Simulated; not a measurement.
Timings for AgSi23O48: PBEsol and HSE06

The system is a supercell of composition AgSi23O48. A run at the HSE06 level (72 atoms, 1×1×1 shifted k mesh) needed 22 s, on one NVIDIA GB200 GPU and 8 threads of an Arm Neoverse V2. Every run below took under a minute.

Cell: 72 atoms, edges of 9.902, 9.902 and 10.886 Å, angles of 90°, 90° and 120°, 12.84 Å³ per atom. Single point with forces, populations and analysis of states, run with an electronic-structure code. Settings: plane waves to 420 eV with PAW; a 1×1×1 shifted k mesh; spin-polarised; symmetry off; total moment held. HSE06 took 22 s on one NVIDIA GB200 GPU and 8 threads of an Arm Neoverse V2. Result: gap 1.87 eV, largest force 0.577 eV/Å, net moment 1.00 μB.

The forces show that the atoms are well away from equilibrium.

Starting cell: 72 atoms, edges of 9.902, 9.902 and 10.886 Å, angles of 90°, 90° and 120°, 12.84 Å³ per atom. Its atoms' positions may differ from those above. Relaxation of the atoms, run with an electronic-structure code. Further output: populations. Settings: plane waves to 420 eV with PAW; a 1×1×1 shifted k mesh; spin-polarised; symmetry off. PBEsol took 20 s on one NVIDIA GB300 GPU and 8 threads of an Arm Neoverse V2. Result: gap 0.52 eV, net moment 3.00 μB.

The HSE06 run was launched with:
    dft run in.yaml --threads 8 --pin off --max-ram 118750MiB --runs-dir r --events-out ev --progress --plain --backend cuda --devices 0, --max-vram 170GiB

Each time is the wall time of a single run on a shared host, where other jobs can slow it. Other jobs may have used the GPU too. The times of the program are those of a development build of December 2026. With spin, its times can include a search for a lower state. Gaps lie between the cell's highest filled and lowest empty level on the k mesh. The 1×1×1 mesh is coarse, and a denser one would cost more. Results belong to these settings; their convergence is not shown here.
